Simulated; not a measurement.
# LiAs: results and run times by method

LiAs has 2 atoms, and is taken here as neutral and with spin multiplicity 1. A run at the full CI/cc-pVDZ level (41 basis functions) finished in 22 s, on 1 thread of an Arm Neoverse V2.

No bond of normal length joins As and Li, which come within 3.30 Å. The geometry need not be a minimum. Single points, computed with an electronic-structure code. Each one ran with 1 thread of an Arm Neoverse V2.

| Method | Basis | Energy (hartree) | Correlation energy (hartree) | Dipole (D) | Wall time | Notes |
| --- | --- | --- | --- | --- | --- | --- |
| PBE | cc-pVDZ (41 functions) | −2242.92673 | – | – | 11 s | unrestricted |
| r²SCAN | cc-pVDZ (41 functions) | −2243.27327 | – | 7.56 | 38 s | unrestricted; also forces |
| HF | cc-pVDZ (41 functions) | −2241.57745 | – | – | 3.2 s | unrestricted |
| HSE06 | cc-pVDZ (41 functions) | −2242.99701 | – | – | 14 s | unrestricted |
| PBE0 | cc-pVDZ (41 functions) | −2242.95704 | – | – | 1.3 s |  |
| ωB97M-V | cc-pVDZ (41 functions) | −2243.15529 | – | 7.99 | 19 s | unrestricted; also forces |
| B2PLYP | cc-pVDZ (41 functions) | −2242.85301 | – | – | 8.5 s | 15 frozen orbitals; unrestricted |
| MP2 | 6-31G (38 functions) | −2241.43414 | −0.17410 | – | 5.5 s | 9 frozen orbitals; unrestricted |
| RPA@PBE | cc-pVDZ (41 functions) | −2241.72252 | −0.16520 | – | 13 s | 15 frozen orbitals; unrestricted |
| MRCISD+Q(2,2) | cc-pVDZ (41 functions) | −2241.64951 | – | – | 4.1 s | frozen core |
| SC-NEVPT2(2,2) | cc-pVDZ (41 functions) | −2241.62922 | – | – | 3.7 s | frozen core |
| CCSD(T) | cc-pVDZ (41 functions) | −2241.64224 | −0.11785 | – | 2.1 s | 15 frozen orbitals; also forces |
| CCSD(T) | aug-cc-pVDZ (59 functions) | −2241.65486 | −0.12389 | – | 4.1 s | 15 frozen orbitals |
| BCCD(T) | cc-pVDZ (41 functions) | −2241.64216 | −0.11776 | – | 2.1 s | 15 frozen orbitals |
| CCSDT(Q) | cc-pVDZ (41 functions) | −2241.64935 | −0.12495 | – | 3.3 s | 15 frozen orbitals |
| full CI | cc-pVDZ (41 functions) | −2241.64918 | – | – | 22 s | 15 frozen orbitals |

With matching settings and hardware, BCCD(T)/cc-pVDZ took about 1.6 times as long as PBE0/cc-pVDZ, CCSDT(Q)/cc-pVDZ about 2.5 times and full CI/cc-pVDZ about 16 times. No ratio to PBE0/cc-pVDZ is drawn for some of the others, since the runs differ in settings. ⟨S²⟩ of the unrestricted determinant reaches 1.51, against 0.00 for a pure spin state. CCSDT(Q)/cc-pVDZ lies 7.11 millihartree below CCSD(T)/cc-pVDZ.

The full CI/cc-pVDZ run was launched with `dft run in.yaml --threads 1 --pin off --events-out ev --progress --plain --max-ram 2393MiB`.

Each time is the wall time of a single run on a host shared with other jobs, which makes it rough. The times of the program are those of a development build of December 2026. Unless noted, its times include a search for a lower state from other starts. Results belong to these settings; their convergence is not shown here.
